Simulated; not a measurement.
# Timings for InH4O3Cl: r²SCAN and CAM-B3LYP

InH4O3Cl has 9 atoms, and is taken here as neutral and with spin multiplicity 1. A geometry optimisation at the CAM-B3LYP-D4/def2-SVP level (106 basis functions) took 44 s, on 4 threads of an Arm Neoverse V2. Every run below took under a minute.

Neighbour distances at the start: In–Cl 2.41 Å, In–O 1.97 to 1.98 Å, O–H 0.97 to 0.99 Å. No bond of normal length joins InH2O2Cl and H2O, which come within 2.57 Å. Geometry optimisation, run with an electronic-structure code. Settings: def2-SVP (106 functions); core potential. CAM-B3LYP-D4 took 44 s on 4 threads of an Arm Neoverse V2. Result: energy −878.10293 hartree, dipole 3.36 D.

Neighbour distances at the start: In–Cl 2.43 Å, In–O 1.98 to 1.99 Å, O–H 0.97 to 0.99 Å. No bond of normal length joins InH2O2Cl and H2O, which come within 2.57 Å. Geometry optimisation, run with an electronic-structure code. Settings: def2-SVP (106 functions); core potential. r²SCAN-D4 took 20 s on 4 threads of an Intel Xeon 6975P-C (Granite Rapids). Result: energy −878.11628 hartree, dipole 1.84 D.

The CAM-B3LYP-D4 run was launched with `dft run input.yaml --threads 4 --pin off --max-ram 5120MiB --backend cpu --events-out ev --progress --plain --runs-dir out`.

Each time is the wall time of a single run on a host shared with other jobs, which makes it rough. The program was a development build of December 2026, and later builds may differ in speed. Unless noted, its times include a search for a lower state from other starts. Results belong to these settings; their convergence is not shown here.
